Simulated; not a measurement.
What BLYP and CCSD(T) cost for B2H4Cl2

B2H4Cl2 (SMILES [BH2-]1[Cl+][BH2-][Cl+]1) has 8 atoms, and is taken here as neutral and with spin multiplicity 1. A run at the CCSD(T)/def2-QZVPP level (374 basis functions) finished in 12 s, on one NVIDIA H100 GPU and 2 threads of an AMD EPYC 7R13 (Zen 3).

Neighbour distances: B–Cl 1.95 Å, B–H 1.19 Å. Single points, run with an electronic-structure code.

Method     Basis                       Energy (hartree)  Correlation energy (hartree)  HOMO–LUMO gap (eV)  Dipole (D)  Wall time  Hardware                                            Notes
BLYP-D4    def2-TZVPP (202 functions)  −972.54775        –                             5.71                –           2.0 s      2 threads, AMD EPYC 7R13 (Zen 3)
revPBE-D4  def2-TZVPP (202 functions)  −972.41670        –                             5.72                –           2.1 s      2 threads, AMD EPYC 7R13 (Zen 3)
B97M-V     def2-TZVPP (202 functions)  −972.36014        –                             6.36                –           7.5 s      2 threads, AMD EPYC 7R13 (Zen 3)
r²SCAN-D4  def2-TZVPP (202 functions)  −972.48477        –                             6.29                0.24        4.5 s      2 threads, AMD EPYC 7R13 (Zen 3)                    also forces
HSE06-D4   def2-TZVPP (202 functions)  −972.18922        –                             7.25                –           3.1 s      2 threads, AMD EPYC 7R13 (Zen 3)
LC-ωPBE    def2-TZVPP (202 functions)  −972.29156        –                             13.11               –           2.9 s      2 threads, AMD EPYC 7R13 (Zen 3)
PBE0-D4    def2-TZVPP (202 functions)  −972.20924        –                             8.04                –           2.7 s      2 threads, AMD EPYC 7R13 (Zen 3)
B2PLYP     def2-TZVPP (202 functions)  −972.26179        –                             –                   –           4.2 s      2 threads, AMD EPYC 7R13 (Zen 3)                    12 frozen orbitals
RPA@PBE    def2-TZVPP (202 functions)  −971.78685        −1.07340                      –                   –           5.5 s      2 threads, AMD EPYC 7R13 (Zen 3)                    12 frozen orbitals
CCSD(T)    def2-TZVPP (202 functions)  −971.46350        −0.70523                      –                   –           2.2 s      1 × NVIDIA H100 + 2 threads, AMD EPYC 7R13 (Zen 3)  12 frozen orbitals
CCSD(T)    def2-QZVPP (374 functions)  −971.54271        −0.75631                      –                   –           12 s       1 × NVIDIA H100 + 2 threads, AMD EPYC 7R13 (Zen 3)  12 frozen orbitals

With matching settings and hardware, B97M-V/def2-TZVPP took about 3.7 times as long as BLYP-D4/def2-TZVPP, and PBE0-D4/def2-TZVPP about 1.3 times. No ratio to BLYP-D4/def2-TZVPP is drawn for the other higher levels, because of different hardware or settings or possibly different loads on the hosts.

The CCSD(T)/def2-QZVPP run was launched with:
    dft run in.yaml --threads 2 --pin off --events-out ev --progress --plain --max-ram 22528MiB --backend cuda --devices 0, --max-vram 18GiB

Each time is the wall time of a single run on a host shared with other jobs, which makes it rough. Other jobs may have used the GPU too. The times of the program are those of a development build of December 2026. Unless noted, its times include a search for a lower state from other starts. The results hold for the settings shown, and need not be converged.
